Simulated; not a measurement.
# Ga2BiP: results and run times by method

The system is a crystal of composition Ga2BiP. A run at the HSE06 level (4 atoms, 4×4×2 k mesh) finished in 15 s, on 4 threads of an Arm Neoverse V2. Every run below took under a minute.

Cell: 4 atoms, space group P-4m2, edges of 4.154, 4.154 and 5.940 Å, angles of 90°, 25.62 Å³ per atom. Single points with forces and stress, run with an electronic-structure code. Settings: no spin polarisation.

| Method | Basis | k mesh | Gap (eV) | Pressure (GPa) | Largest force (eV/Å) | Wall time | Hardware |
| --- | --- | --- | --- | --- | --- | --- | --- |
| PBE | PAW, 420 eV | 4×4×4 | none | 2.4 | 0.138 | 1.2 s | 4 threads, Arm Neoverse V2 |
| r²SCAN | PAW, 500 eV | 6×6×4 | none | 0.0 | 0.000 | 8.8 s | 2 threads, Arm Neoverse V2 |
| HSE06 | PAW, 420 eV | 4×4×2 | none | 0.6 | 0.049 | 15 s | 4 threads, Arm Neoverse V2 |

No ratio to PBE is drawn for r²SCAN or HSE06, since the runs differ in hardware or settings.

The HSE06 run was launched with `dft run input.yaml --threads 4 --pin off --max-ram 3686MiB --backend cpu --events-out ev --progress --plain --runs-dir out`.

Each time is the wall time of a single run on a shared host, where other jobs can slow it. The program was a development build of December 2026, and later builds may differ in speed. The 4×4×2 mesh is coarse, and a denser one would cost more. Results belong to these settings; their convergence is not shown here.
